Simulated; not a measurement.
# Co3NiSi8: results and run times by method

The system is a crystal of composition Co3NiSi8. A run at the r²SCAN level (12 atoms, 10×10×4 k mesh) needed 79 s, on 4 threads of an Arm Neoverse V2. Every run below took under five minutes.

Cell: 12 atoms, space group P4/mmm, edges of 3.795, 3.795 and 10.757 Å, angles of 90°, 12.91 Å³ per atom. Single points with forces and stress, run with an electronic-structure code. Settings: no spin polarisation. Each run used 4 threads of an Arm Neoverse V2.

| Method | Basis | k mesh | Gap (eV) | Pressure (GPa) | Largest force (eV/Å) | Wall time | Notes |
| --- | --- | --- | --- | --- | --- | --- | --- |
| PBE | PAW, 420 eV | 6×6×2 | none | 0.1 | 0.029 | 3.3 s |  |
| PBEsol | PAW, 420 eV | 10×10×4 | none | −4.8 | 0.015 | 45 s | also bands on a path, DOS, populations and fields on a grid |
| r²SCAN | PAW, 500 eV | 10×10×4 | none | −4.8 | 0.034 | 79 s | also bands on a path, DOS, populations and fields on a grid |

No ratio to PBE is drawn for r²SCAN, since the runs differ in settings.

The r²SCAN run was launched with `dft run input.yaml --threads 4 --pin off --max-ram 8192MiB --backend cpu --events-out ev --progress --plain --runs-dir out`.

Times are wall-clock times, each measured once on a shared host, where other jobs can slow it. The times of the program are those of a development build of December 2026. Results belong to these settings; their convergence is not shown here.
